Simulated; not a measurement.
# The cost of calculations on BaZr7O15

The system is a periodic cell of composition BaZr7O15. A relaxation of cell and atoms at the r²SCAN level (23 atoms, 2×4×4 k mesh) needed 2.2 min, on 8 threads of an Intel Xeon 6975P-C (Granite Rapids). Every run below took under five minutes.

Starting cell: 23 atoms, space group P1, edges of 10.249, 5.182 and 5.308 Å, angles of 90°, 99.6° and 90°, 12.09 Å³ per atom. Relaxations of cell and atoms, run with an electronic-structure code. Settings: a 2×4×4 k mesh; no spin polarisation. Each one ran with 8 threads of an Intel Xeon 6975P-C (Granite Rapids).

| Method | Basis | Relaxed volume (Å³/atom) | Gap (eV) | Wall time |
| --- | --- | --- | --- | --- |
| PBE | PAW (an earlier set), 420 eV | 12.69 | 3.16 | 80 s |
| PBEsol | PAW (an earlier set), 420 eV | 12.25 | 3.05 | 67 s |
| r²SCAN | PAW (an earlier set), 500 eV | 12.46 | 3.59 | 2.2 min |

No ratio to PBE is drawn for r²SCAN, since the runs differ in settings.

The r²SCAN run was launched with `dft run input.yaml --threads 8 --pin off --max-ram 24576MiB --backend cpu --events-out ev --progress --plain --runs-dir out`.

Times are wall-clock times, each measured once on a shared host, where other jobs can slow it. The program was a development build of December 2026, and later builds may differ in speed. Gaps are read on the k mesh, which can miss the band edges. Results belong to these settings; their convergence is not shown here.
